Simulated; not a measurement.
# How long does r²SCAN take for Ti24O49?

The system is a supercell of composition Ti24O49 with a charge of +1 per cell. A run at the r²SCAN level (73 atoms, 1×1×1 shifted k mesh) finished in 12 s, on one NVIDIA GB300 GPU and 8 threads of an Arm Neoverse V2. Every run below took under a minute.

Cell: 73 atoms, edges of 9.183, 9.183 and 8.817 Å, angles of 90°, 10.18 Å³ per atom. Single point with forces, populations and analysis of states, run with an electronic-structure code. Settings: plane waves to 500 eV with PAW; a 1×1×1 shifted k mesh; spin-polarised; symmetry off. r²SCAN took 12 s on one NVIDIA GB300 GPU and 8 threads of an Arm Neoverse V2. Result: gap 0.12 eV, largest force 0.057 eV/Å, net moment 1.00 μB.

Starting cell: 73 atoms, edges of 9.183, 9.183 and 8.817 Å, angles of 90°, 10.18 Å³ per atom. Its atoms' positions may differ from those above. Relaxation of the atoms, run with an electronic-structure code. Further output: populations. Settings: plane waves to 420 eV with PAW; a 1×1×1 shifted k mesh; spin-polarised; symmetry off. PBEsol took 52 s on one NVIDIA H100 GPU and 4 threads of an AMD EPYC 7R13 (Zen 3). Result: gap 0.27 eV, net moment 1.00 μB.

The r²SCAN run was launched with `dft run in.yaml --threads 8 --pin off --max-ram 118750MiB --runs-dir r --events-out ev --progress --plain --backend cuda --devices 0,`.

Each time is the wall time of a single run on a shared host, where other jobs can slow it. Other jobs may have used the GPU too. The times of the program are those of a development build of December 2026. With spin, its times can include a search for a lower state. Gaps lie between the cell's highest filled and lowest empty level on the k mesh. The 1×1×1 mesh is coarse, and a denser one would cost more. Some runs may not have reached the lowest state. The results hold for the settings shown, and need not be converged.
